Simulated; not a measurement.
# What PBE and CCSD(T) cost for C5H8B2

C5H8B2 has 15 atoms, and is taken here as neutral and with spin multiplicity 1. A run at the CCSD(T)/def2-SVP level (138 basis functions) finished in 17 s, on 4 threads of an Arm Neoverse V1, building on an earlier run.

Neighbour distances include: C–C 1.42 to 1.49 Å, B–C 1.53 to 1.72 Å, B–B 1.83 Å, C–H 1.09 to 1.10 Å. Single points, computed with an electronic-structure code. Settings: no search from other starts; started from an earlier run. Each run used 4 threads of an Arm Neoverse V1.

| Method | Basis | Energy (hartree) | Correlation energy (hartree) | HOMO–LUMO gap (eV) | Dipole (D) | Wall time | Notes |
| --- | --- | --- | --- | --- | --- | --- | --- |
| PBE-D4 | def2-TZVP (265 functions) | −244.79091 | – | 5.60 | 2.73 | 3.5 s | also forces |
| revPBE-D4 | def2-TZVP (265 functions) | −245.09847 | – | 5.62 | – | 2.8 s |  |
| r²SCAN-D4 | def2-TZVP (265 functions) | −244.97822 | – | 6.05 | – | 5.5 s |  |
| BHLYP-D4 | def2-TZVP (265 functions) | −244.98443 | – | 9.35 | – | 4.0 s |  |
| PBE0-D4 | def2-TZVP (265 functions) | −244.83385 | – | 7.62 | – | 4.0 s |  |
| ωB97X-V | def2-TZVP (265 functions) | −245.06663 | – | 11.83 | – | 10 s |  |
| MP2 | def2-TZVP (265 functions) | −244.44224 | −1.01321 | – | – | 4.0 s | 7 frozen orbitals |
| CCSD(T) | def2-SVP (138 functions) | −244.11912 | −0.94504 | – | – | 17 s | 7 frozen orbitals |

No ratio to PBE-D4/def2-TZVP is drawn for the higher levels, since the runs differ in settings.

The CCSD(T)/def2-SVP run was launched with `dft run in.yaml --threads 4 --pin off --events-out ev --progress --plain --max-ram 4787MiB`.

Times are wall-clock times, each measured once on a shared host, where other jobs can slow it. The times of the program are those of a development build of December 2026. Results belong to these settings; their convergence is not shown here.
